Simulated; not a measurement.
What PBE and HSE06 cost for AgSn24O48

The system is a supercell of composition AgSn24O48 with a charge of −1 per cell. A run at the HSE06 level (73 atoms, 1×1×1 k mesh) took 67 s, on 8 threads of an Intel Xeon Platinum 8559C (Emerald Rapids), building on an earlier run. Every run below took under five minutes.

Cell: 73 atoms, edges of 9.655, 9.655 and 9.714 Å, angles of 90°, 12.40 Å³ per atom. Single points with forces, computed with an electronic-structure code. Settings: no spin polarisation. Each run used 8 threads of an Intel Xeon Platinum 8559C (Emerald Rapids).

Method  Basis                         k mesh         Gap (eV)  Largest force (eV/Å)  Wall time  Notes
PBE     PAW (an earlier set), 420 eV  2×2×2 shifted  1.38      0.070                 31 s       started from an earlier run; also populations and analysis of states
r²SCAN  PAW (an earlier set), 500 eV  1×1×1          2.97      0.189                 9.4 s
HSE06   PAW (an earlier set), 420 eV  1×1×1          3.26      0.352                 67 s       started from an earlier run; also populations and analysis of states

No ratio to PBE is drawn for r²SCAN or HSE06, since the runs differ in settings. At one k point in this cell, the results of HSE06 may be off.

The HSE06 run was launched with:
    dft run input.yaml --threads 8 --pin off --max-ram 19783MiB --backend cpu --events-out ev --progress --plain --runs-dir out

Times are wall-clock times, each measured once on a host shared with other jobs, which makes it rough. The program was a development build of December 2026, and later builds may differ in speed. Gaps lie between the cell's highest filled and lowest empty level on the k mesh. The results hold for the settings shown, and need not be converged.
